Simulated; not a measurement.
What PBE and CCSD(T) cost for TiSiN2H10O4

TiSiN2H10O4 has 18 atoms, and is taken here as neutral and with spin multiplicity 1. A run at the CCSD(T)/def2-SVP level (183 basis functions) finished in 3.7 s, on one NVIDIA H100 GPU and 5 threads of an AMD EPYC 7R13 (Zen 3). Every run below took under a minute.

Neighbour distances include: Ti–Si 3.19 Å, Ti–O 1.81 to 2.06 Å, Ti–N 2.12 Å, Si–O 1.76 Å. The geometry need not be a minimum. Single points, run with an electronic-structure code.

Method     Basis                       Energy (hartree)  Correlation energy (hartree)  HOMO–LUMO gap (eV)  Wall time  Hardware                                            Notes
BLYP-D4    def2-TZVPP (432 functions)  −1555.84924       –                             –                   11 s       1 × NVIDIA H100 + 5 threads, AMD EPYC 7R13 (Zen 3)
PBE-D4     def2-TZVPP (432 functions)  −1555.06996       –                             –                   7.5 s      1 × NVIDIA H100 + 5 threads, AMD EPYC 7R13 (Zen 3)
B97M-V     def2-TZVPP (432 functions)  −1555.47485       –                             –                   9.0 s      1 × NVIDIA H100 + 5 threads, AMD EPYC 7R13 (Zen 3)
r²SCAN-D4  def2-TZVPP (432 functions)  −1555.62567       –                             –                   8.0 s      1 × NVIDIA H100 + 5 threads, AMD EPYC 7R13 (Zen 3)
HF         STO-3G (67 functions)       −1534.44733       –                             –                   0.50 s     5 threads, AMD EPYC 7R13 (Zen 3)
B3LYP-D4   def2-TZVPP (432 functions)  −1555.93827       –                             –                   8.0 s      1 × NVIDIA H100 + 5 threads, AMD EPYC 7R13 (Zen 3)
PBE0-D4    def2-TZVPP (432 functions)  −1555.10044       –                             4.94                9.0 s      1 × NVIDIA H100 + 5 threads, AMD EPYC 7R13 (Zen 3)
ωB97M-V    def2-TZVPP (432 functions)  −1555.64429       –                             –                   11 s       1 × NVIDIA H100 + 5 threads, AMD EPYC 7R13 (Zen 3)
B2PLYP     def2-TZVPP (432 functions)  −1555.30684       –                             –                   17 s       1 × NVIDIA H100 + 5 threads, AMD EPYC 7R13 (Zen 3)  16 frozen orbitals
MP2        def2-TZVPP (432 functions)  −1553.96529       −1.99256                      –                   7.0 s      1 × NVIDIA H100 + 5 threads, AMD EPYC 7R13 (Zen 3)  16 frozen orbitals
RPA@PBE    def2-TZVPP (432 functions)  −1554.92120       −3.11349                      –                   20 s       1 × NVIDIA H100 + 5 threads, AMD EPYC 7R13 (Zen 3)  16 frozen orbitals
CCSD(T)    def2-SVP (183 functions)    −1552.85550       −1.63657                      –                   3.7 s      1 × NVIDIA H100 + 5 threads, AMD EPYC 7R13 (Zen 3)  16 frozen orbitals

No ratio to PBE-D4/def2-TZVPP is drawn for the higher levels, because of different settings or a GPU on a shared host.

The CCSD(T)/def2-SVP run was launched with:
    dft run in.yaml --threads 5 --pin off --events-out ev --progress --plain --max-ram 66560MiB --backend cuda --devices 0, --max-vram 37GiB

Times are wall-clock times, each measured once on a host shared with other jobs, which makes it rough. Other jobs may have used the GPU too. The times of the program are those of a development build of December 2026. Unless noted, its times include a search for a lower state from other starts. Results belong to these settings; their convergence is not shown here.
